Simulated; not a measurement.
# The cost of calculations on C3H6S2Si

C3H6S2Si (SMILES C#CSS[SiH2]C) has 12 atoms, and is taken here as neutral and with spin multiplicity 1. A run at the CCSD(T)/def2-TZVPP level (303 basis functions) needed 9.0 s, on one NVIDIA H100 GPU and 2 threads of an AMD EPYC 7R13 (Zen 3). Every run below took under ten seconds.

Neighbour distances include: S–S 2.07 Å, Si–S 2.16 Å, C–S 1.67 Å, Si–C 1.86 Å. Single points, computed with an electronic-structure code. Each one ran with one NVIDIA H100 GPU and 2 threads of an AMD EPYC 7R13 (Zen 3).

| Method | Basis | Energy (hartree) | Correlation energy (hartree) | HOMO–LUMO gap (eV) | Dipole (D) | Wall time | Notes |
| --- | --- | --- | --- | --- | --- | --- | --- |
| PBE-D4 | def2-TZVPP (303 functions) | −1203.21035 | – | 3.09 | 1.86 | 3.4 s | also forces |
| r²SCAN-D4 | def2-TZVPP (303 functions) | −1203.69793 | – | 3.45 | 1.93 | 3.4 s | also forces |
| PBE0-D4 | def2-TZVPP (303 functions) | −1203.31107 | – | 5.12 | – | 3.0 s |  |
| ωB97M-V | def2-TZVPP (303 functions) | −1203.72723 | – | 9.23 | 1.91 | 4.8 s | also forces |
| ωB97X-V | def2-TZVPP (303 functions) | −1203.64225 | – | 9.51 | – | 3.9 s |  |
| B2PLYP | def2-TZVPP (303 functions) | −1203.36601 | – | – | – | 5.5 s | 18 frozen orbitals |
| MP2 | def2-QZVPP (561 functions) | −1202.19035 | −1.02168 | – | – | 7.0 s | 18 frozen orbitals |
| CCSD(T) | def2-TZVPP (303 functions) | −1202.19140 | −1.05907 | – | – | 9.0 s | 18 frozen orbitals |

No ratio to PBE-D4/def2-TZVPP is drawn for the higher levels, because of different settings or a GPU on a shared host.

The CCSD(T)/def2-TZVPP run was launched with `dft run in.yaml --threads 2 --pin off --events-out ev --progress --plain --max-ram 32768MiB --backend cuda --devices 0, --max-vram 18GiB`.

Times are wall-clock times, each measured once on a host shared with other jobs, which makes it rough. Other jobs may have used the GPU too. The program was a development build of December 2026, and later builds may differ in speed. Unless noted, its times include a search for a lower state from other starts. The results hold for the settings shown, and need not be converged.
